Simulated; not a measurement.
# Timings for FeCl3: PBE and r²SCAN

The system is a periodic cell of composition FeCl3. A run at the r²SCAN level (24 atoms, 5×5×2 k mesh) needed 48 s, on 8 threads of an Intel Xeon 6975P-C (Granite Rapids).

Cell: 24 atoms, space group P312, edges of 6.100, 6.100 and 17.938 Å, angles of 90°, 90° and 120°, 24.09 Å³ per atom. Single points with forces, stress and populations, run with an electronic-structure code. Settings: spin-polarised.

| Method | Basis | k mesh | Gap (eV) | Pressure (GPa) | Largest force (eV/Å) | Net moment (μB) | Wall time | Hardware | Notes |
| --- | --- | --- | --- | --- | --- | --- | --- | --- | --- |
| PBE | PAW, 420 eV | 3×3×1 | 0.66 | 0.9 | 0.057 | 0.00 | 28 s | 4 threads, Arm Neoverse V2 |  |
| r²SCAN | PAW (an earlier set), 500 eV | 5×5×2 | 1.30 | 0.2 | 0.027 | 30.00 | 48 s | 8 threads, Intel Xeon 6975P-C (Granite Rapids) | also fields on a grid and field gradients |

No ratio is drawn from the two times, since the runs differ in hardware and settings.

The r²SCAN run was launched with `dft run input.yaml --threads 8 --pin off --max-ram 20480MiB --backend cpu --events-out ev --progress --plain --runs-dir out`.

Each time is the wall time of a single run on a shared host, where other jobs can slow it. The program was a development build of December 2026, and later builds may differ in speed. With spin, its times can include a search for a lower state. Gaps are read on the k mesh, which can miss the band edges. Some runs may not have reached the lowest state. Results belong to these settings; their convergence is not shown here.
